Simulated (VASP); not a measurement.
# TaF at 2 levels of theory: results, times and hardware

The system is a crystal of composition TaF. A run at the r²SCAN level (2 atoms, 12×12×12 k mesh) took 4.5 min in VASP, with 1 MPI rank on an Intel Xeon Platinum 8481C (Sapphire Rapids). Every run below took under five minutes.

Starting cell: 2 atoms, space group F-43m, edges of 3.361 Å, angles of 60°, 13.43 Å³ per atom. Relaxation of cell and atoms, computed with VASP 6.6.1. Settings: plane waves to 600 eV with PAW (F, Ta_pv); a 7×7×7 k mesh; no spin polarisation. PBE took 40 s with 1 MPI rank on an AMD EPYC (Zen 3). Result: relaxed volume 15.04 Å³/atom, no gap.

Another cell: 2 atoms, space group F-43m, edges of 3.447 Å, angles of 60°, 14.48 Å³ per atom. Single point, run with VASP 6.6.1. Settings: plane waves to 660 eV with PAW (F, Ta_pv); a 12×12×12 k mesh; no spin polarisation. r²SCAN took 4.5 min with 1 MPI rank on an Intel Xeon Platinum 8481C (Sapphire Rapids). Result: no gap, pressure 1.3 GPa.

The time of r²SCAN includes a first step with PBE, which took 62 s.

Each step of the r²SCAN run was launched with `mpirun -np 1 vasp_std > vasp.out`.

Each time is the wall time of a single run on a shared host, where other jobs can slow it. Results belong to these settings; their convergence is not shown here.
